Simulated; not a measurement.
What PBEsol and HSE06 cost for B32As32F

The system is a supercell of composition B32As32F with a charge of −1 per cell. A run at the HSE06 level (65 atoms, 1×1×1 shifted k mesh) needed 15 s, on one NVIDIA GB200 GPU and 8 threads of an Arm Neoverse V2. Every run below took under a minute.

Cell: 65 atoms, edges of 9.536 Å, angles of 90°, 13.34 Å³ per atom. Single point with forces, populations and analysis of states, computed with an electronic-structure code. Settings: plane waves to 420 eV with PAW; a 1×1×1 shifted k mesh; no spin polarisation; symmetry off. HSE06 took 15 s on one NVIDIA GB200 GPU and 8 threads of an Arm Neoverse V2. Result: gap 2.77 eV, largest force 0.119 eV/Å.

Starting cell: 65 atoms, edges of 9.536 Å, angles of 90°, 13.34 Å³ per atom. Its atoms' positions may differ from those above. Relaxation of the atoms, run with an electronic-structure code. Further output: populations. Settings: plane waves to 420 eV with PAW; a 1×1×1 shifted k mesh; no spin polarisation; symmetry off. PBEsol took 3.8 s on one NVIDIA GB200 GPU and 8 threads of an Arm Neoverse V2. Result: gap 1.91 eV.

The HSE06 run was launched with:
    dft run in.yaml --threads 8 --pin off --max-ram 118750MiB --runs-dir r --events-out ev --progress --plain --backend cuda --devices 0, --max-vram 170GiB

Each time is the wall time of a single run on a host shared with other jobs, which makes it rough. Other jobs may have used the GPU too. The program was a development build of December 2026, and later builds may differ in speed. Gaps lie between the cell's highest filled and lowest empty level on the k mesh. The results hold for the settings shown, and need not be converged.
